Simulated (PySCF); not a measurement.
# C3H7BrGe at 3 levels of theory: results, times and hardware

C3H7BrGe (SMILES [Br][GeH]1[CH2]C[CH2]1) has 12 atoms, and is taken here as neutral and with spin multiplicity 1. An NMR calculation at the PBE0/pcSseg-1 level (168 basis functions) finished in 44 s in PySCF, on 1 thread of an Intel Xeon Platinum 8259CL (Cascade Lake). Every run below took under a minute.

Neighbour distances include: Ge–Br 2.31 Å, Ge–C 2.01 Å, C–C 1.54 Å, Ge–H 1.54 Å. NMR calculations, run with PySCF 2.14.0 (with in-house routines). Settings: density fitting. Hardware for each run: 1 thread of an Intel Xeon Platinum 8259CL (Cascade Lake).

| Method | Basis | Mean C shielding (ppm) | Mean H shielding (ppm) | HOMO–LUMO gap (eV) | Wall time | Notes |
| --- | --- | --- | --- | --- | --- | --- |
| KT3 | pcSseg-1 (168 functions) | 148.4 | 28.66 | 5.54 | 50 s |  |
| PBE0 | pcSseg-1 (168 functions) | 153.2 | 28.70 | 7.57 | 44 s | also field gradients |
| X3LYP | aug-cc-pVDZ (204 functions) | 158.4 | 28.66 | 6.80 | 51 s | continuum solvent, dichloromethane; also field gradients |

No ratio to KT3/pcSseg-1 is drawn for PBE0/pcSseg-1 or X3LYP/aug-cc-pVDZ, since the runs differ in settings.

Each time is the wall time of a single run on a shared host, where other jobs can slow it. Results belong to these settings; their convergence is not shown here.
